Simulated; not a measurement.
# Timings for In: PBE, r²SCAN and more

The system is a crystal of composition In. A relaxation of cell and atoms at the r²SCAN level (3 atoms, 15×15×15 k mesh) finished in 4.3 min, on 1 thread of an Intel Xeon Platinum 8259CL (Cascade Lake). Every run below took under five minutes.

Starting cell: 3 atoms, space group R-3m, edges of 8.431 Å, angles of 22.8°, 26.42 Å³ per atom. Relaxations of cell and atoms, run with an electronic-structure code. Further output: fields on a grid. Settings: no spin polarisation.
- PBE-D3(BJ) (plane waves to 420 eV with PAW; 12×12×12 mesh): 1.8 min on 1 thread of an Arm Neoverse V1; relaxed volume 26.12 Å³/atom, no gap
- PBEsol (plane waves to 420 eV with PAW; 9×9×9 mesh): 31 s on 2 threads of an Arm Neoverse V2; relaxed volume 25.70 Å³/atom, no gap
- r²SCAN (plane waves to 500 eV with PAW; 15×15×15 mesh): 4.3 min on 1 thread of an Intel Xeon Platinum 8259CL (Cascade Lake); relaxed volume 26.32 Å³/atom, no gap

No ratio to PBE-D3(BJ) is drawn for r²SCAN, since the runs differ in hardware and settings.

The r²SCAN run was launched with `dft run input.yaml --threads 1 --pin off --max-ram 2560MiB --backend cpu --events-out ev --progress --plain --runs-dir out`.

Times are wall-clock times, each measured once on a shared host, where other jobs can slow it. The times of the program are those of a development build of December 2026. The results hold for the settings shown, and need not be converged.
